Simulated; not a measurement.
# C2H2FNa at 2 levels of theory: results, times and hardware

C2H2FNa has 6 atoms, and is taken here as neutral and with spin multiplicity 1. A run at the r²SCAN-D4/def2-SVP level (67 basis functions) finished in 1.2 s, on 2 threads of an Arm Neoverse V1. Every run below took under ten seconds.

Neighbour distances include: Na–F 1.84 Å, Na–C 2.35 to 2.99 Å, C–C 1.25 Å, Na–H 2.30 Å. Single points, computed with an electronic-structure code. Each run used 2 threads of an Arm Neoverse V1.
- r²SCAN-D4 (def2-SVP, 67 functions; no search from other starts): 1.2 s; energy −339.14146 hartree
- HF (STO-3G, 26 functions): 0.10 s; energy −333.66254 hartree

No cost ratio is given, since the runs differ in settings.

The r²SCAN-D4/def2-SVP run was launched with `dft run input.yaml --threads 2 --pin off --max-ram 4350MiB --events-out events.jsonl --progress --plain --runs-dir runs`.

Each time is the wall time of a single run on a host shared with other jobs, which makes it rough. The times of the program are those of a development build of December 2026. Unless noted, its times include a search for a lower state from other starts. The results hold for the settings shown, and need not be converged.
